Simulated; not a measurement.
# The cost of calculations on C4H9B2Cl

C4H9B2Cl (SMILES C=C(C)BCBCl) has 16 atoms, and is taken here as neutral and with spin multiplicity 1. A run at the CCSD(T)/def2-SVP level (147 basis functions) finished in 25 s, on 4 threads of an Arm Neoverse V2.

Neighbour distances include: B–Cl 1.77 Å, C–C 1.35 to 1.51 Å, B–C 1.55 to 1.58 Å, C–H 1.10 Å. Single points, computed with an electronic-structure code. Each run used 4 threads of an Arm Neoverse V2.

| Method | Basis | Energy (hartree) | Correlation energy (hartree) | Wall time | Notes |
| --- | --- | --- | --- | --- | --- |
| MP2 | def2-TZVPP (354 functions) | −666.74887 | −1.05715 | 9.0 s | 11 frozen orbitals |
| CCSD(T) | def2-SVP (147 functions) | −666.27419 | −0.95951 | 25 s | 11 frozen orbitals |

No ratio is drawn from the two times, since the runs differ in settings.

Another geometry was used too. Neighbour distances include: B–Cl 1.70 Å, C–C 1.34 to 1.51 Å, B–C 1.55 to 1.58 Å, C–H 1.08 to 1.09 Å. Single point, run with an electronic-structure code. Settings: def2-SVP (147 functions); no search from other starts. r²SCAN-D4 took 1.9 s on 4 threads of an Arm Neoverse V2. Result: energy −667.29640 hartree.

The CCSD(T)/def2-SVP run was launched with `dft run input.yaml --threads 4 --pin off --max-ram 7830MiB --events-out events.jsonl --progress --plain --runs-dir runs`.

Each time is the wall time of a single run on a host shared with other jobs, which makes it rough. The times of the program are those of a development build of December 2026. Unless noted, its times include a search for a lower state from other starts. Results belong to these settings; their convergence is not shown here.
